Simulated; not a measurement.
# Timings for Y2O2: PBE, RPA@PBE and more

Y2O2 has 4 atoms, and is taken here as neutral and with spin multiplicity 5, which need not be its ground state. A run at the RPA@PBE/def2-TZVP level (142 basis functions) took 20 s, on 4 threads of an Intel Xeon at 2.6 GHz, building on an earlier run. Every run below took under a minute.

Neighbour distances: Y–Y 3.87 Å, Y–O 2.19 Å, O–O 1.48 Å. Single points, computed with an electronic-structure code. Settings: def2-TZVP (142 functions); unrestricted; no search from other starts; core potential; started from an earlier run. Each run used 4 threads of an Intel Xeon at 2.6 GHz.

| Method | Energy (hartree) | Correlation energy (hartree) | Wall time | Notes |
| --- | --- | --- | --- | --- |
| PBE-D4 | −226.92896 | – | 15 s |  |
| B97M-V | −227.04088 | – | 22 s |  |
| r²SCAN-D4 | −227.03088 | – | 14 s |  |
| BHLYP-D4 | −226.83820 | – | 8.0 s |  |
| CAM-B3LYP-D4 | −226.93564 | – | 9.0 s |  |
| PBE0-D4 | −226.88194 | – | 8.0 s |  |
| RPA@PBE | −226.79933 | −1.37620 | 20 s | 2 frozen orbitals |

No ratio to PBE-D4 is drawn for the higher levels, because of a start from an earlier run.

The RPA@PBE run was launched with `dft run in.yaml --threads 4 --pin off --events-out ev --progress --plain --max-ram 3916MiB`.

Each time is the wall time of a single run on a shared host, where other jobs can slow it. The program was a development build of December 2026, and later builds may differ in speed. Results belong to these settings; their convergence is not shown here.
